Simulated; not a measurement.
# C5H8ClN2 at 2 levels of theory: results, times and hardware

C5H8ClN2 (SMILES Cn1cc[n+](C)c1Cl) has 16 atoms, and is taken here with a charge of +1 and with spin multiplicity 1. A run at the r²SCAN-D4/def2-SVP level (156 basis functions) took 1.8 s, on 4 threads of an Arm Neoverse V2. Every run below took under ten seconds.

Neighbour distances: C–Cl 1.69 Å, C–N 1.34 to 1.44 Å, C–C 1.36 Å, C–H 1.07 to 1.09 Å. Single points, run with an electronic-structure code. Hardware for each run: 4 threads of an Arm Neoverse V2.
- r²SCAN-D4 (def2-SVP, 156 functions; no search from other starts): 1.8 s; energy −764.24790 hartree
- HF (STO-3G, 52 functions): 0.18 s; energy −753.58988 hartree

No ratio is drawn from the two times, since the runs differ in settings.

The r²SCAN-D4/def2-SVP run was launched with `dft run input.yaml --threads 4 --pin off --max-ram 7830MiB --events-out events.jsonl --progress --plain --runs-dir runs`.

Each time is the wall time of a single run on a host shared with other jobs, which makes it rough. The program was a development build of December 2026, and later builds may differ in speed. Unless noted, its times include a search for a lower state from other starts. The results hold for the settings shown, and need not be converged.
